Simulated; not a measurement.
C4H6BN at 8 levels of theory: results, times and hardware

C4H6BN has 12 atoms, and is taken here as neutral and with spin multiplicity 1. A run at the CCSD(T)/def2-TZVPP level (270 basis functions) finished in 3.0 min, on 4 threads of an Arm Neoverse V2.

Neighbour distances: C–N 1.16 Å, C–C 1.41 to 1.53 Å, B–C 1.40 to 1.52 Å, C–H 1.09 to 1.10 Å. Single points, computed with an electronic-structure code. Hardware for each run: 4 threads of an Arm Neoverse V2.

Method     Basis                       Energy (hartree)  Correlation energy (hartree)  HOMO–LUMO gap (eV)  Dipole (D)  Wall time  Notes
PBE-D4     def2-TZVPP (270 functions)  −235.35761        –                             3.08                6.27        2.1 s      also forces
r²SCAN-D4  def2-TZVPP (270 functions)  −235.52361        –                             3.62                6.47        4.0 s      also forces
PBE0-D4    def2-TZVPP (270 functions)  −235.37856        –                             5.16                –           2.4 s
ωB97M-V    def2-TZVPP (270 functions)  −235.56598        –                             9.32                6.45        9.5 s      also forces
ωB97X-V    def2-TZVPP (270 functions)  −235.59478        –                             9.64                –           7.0 s
B2PLYP     def2-TZVPP (270 functions)  −235.45992        –                             –                   –           4.9 s      6 frozen orbitals
MP2        def2-QZVPP (522 functions)  −235.13095        −0.98265                      –                   –           22 s       6 frozen orbitals
CCSD(T)    def2-TZVPP (270 functions)  −235.14354        −1.00522                      –                   –           3.0 min    6 frozen orbitals

With matching settings and hardware, r²SCAN-D4/def2-TZVPP took about 1.9 times as long as PBE-D4/def2-TZVPP, and ωB97M-V/def2-TZVPP about 4.5 times. No ratio to PBE-D4/def2-TZVPP is drawn for the other higher levels, since the runs differ in settings.

The CCSD(T)/def2-TZVPP run was launched with:
    dft run in.yaml --threads 4 --pin off --events-out ev --progress --plain --max-ram 10444MiB

Each time is the wall time of a single run on a host shared with other jobs, which makes it rough. The times of the program are those of a development build of December 2026. Unless noted, its times include a search for a lower state from other starts. The results hold for the settings shown, and need not be converged.
